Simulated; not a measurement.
# C6H3ClZr: results and run times by method

C6H3ClZr (SMILES C#[C][Zr]([Cl])([C]#C)[C]#C) has 11 atoms, and is taken here as neutral and with spin multiplicity 3, which need not be its ground state. A run at the PBE0/def2-SVPD level (205 basis functions) finished in 2.1 min, on 2 threads of an Intel Xeon 6975P-C (Granite Rapids).

Neighbour distances: Zr–Cl 2.34 Å, Zr–C 2.25 to 2.26 Å, C–C 1.21 Å, C–H 1.06 Å. Single points, run with an electronic-structure code. Settings: unrestricted. Each run used 2 threads of an Intel Xeon 6975P-C (Granite Rapids).

| Method | Basis | Energy (hartree) | Wall time | Notes |
| --- | --- | --- | --- | --- |
| r²SCAN-D4 | def2-SVP (148 functions) | −736.98908 | 6.0 s | no search from other starts; core potential |
| HF | STO-3G (69 functions) | −4183.75932 | 15 s |  |

No ratio is drawn from the two times, since the runs differ in settings. ⟨S²⟩ of the unrestricted determinant reaches 2.48, against 2.00 for a pure spin state.

Another geometry was used too. Neighbour distances: Zr–Cl 2.33 Å, Zr–C 2.16 Å, C–C 1.23 Å, C–H 1.08 Å. Single point, run with an electronic-structure code. Settings: def2-SVPD (205 functions); unrestricted; core potential. PBE0 took 2.1 min on 2 threads of an Intel Xeon 6975P-C (Granite Rapids). Result: energy −736.68806 hartree.

The PBE0/def2-SVPD run was launched with `dft run input.yaml --threads 2 --pin off --max-ram 6090MiB --events-out events.jsonl --progress --plain --runs-dir runs`.

Each time is the wall time of a single run on a shared host, where other jobs can slow it. The program was a development build of December 2026, and later builds may differ in speed. Unless noted, its times include a search for a lower state from other starts. The results hold for the settings shown, and need not be converged.
